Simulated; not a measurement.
The cost of calculations on LiCI3

The system is a crystal of composition LiCI3. A relaxation of cell and atoms at the r²SCAN level (5 atoms, 8×8×8 k mesh) finished in 3.2 min, on 1 thread of an Intel Xeon Platinum 8259CL (Cascade Lake). Every run below took under five minutes.

Starting cell: 5 atoms, space group Pm-3m, edges of 5.240 Å, angles of 90°, 28.78 Å³ per atom. Relaxation of cell and atoms, run with an electronic-structure code. Further output: populations. Settings: plane waves to 500 eV with PAW; an 8×8×8 k mesh; spin-polarised. r²SCAN took 3.2 min on 1 thread of an Intel Xeon Platinum 8259CL (Cascade Lake). Result: relaxed volume 28.62 Å³/atom, no gap, net moment 0.10 μB.

Starting cell: 5 atoms, space group Pm-3m, edges of 5.164 Å, angles of 90°, 27.55 Å³ per atom. Relaxation of cell and atoms, run with an electronic-structure code. Further output: populations and fields on a grid. Settings: plane waves to 420 eV with PAW; an 8×8×8 k mesh; spin-polarised. PBEsol took 3.0 min on 1 thread of an Arm Neoverse V1. Result: relaxed volume 26.41 Å³/atom, no gap.

The r²SCAN run was launched with:
    dft run input.yaml --threads 1 --pin off --max-ram 2560MiB --backend cpu --events-out ev --progress --plain --runs-dir out

Each time is the wall time of a single run on a shared host, where other jobs can slow it. The times of the program are those of a development build of December 2026. With spin, its times can include a search for a lower state. Some runs may not have reached the lowest state. Results belong to these settings; their convergence is not shown here.
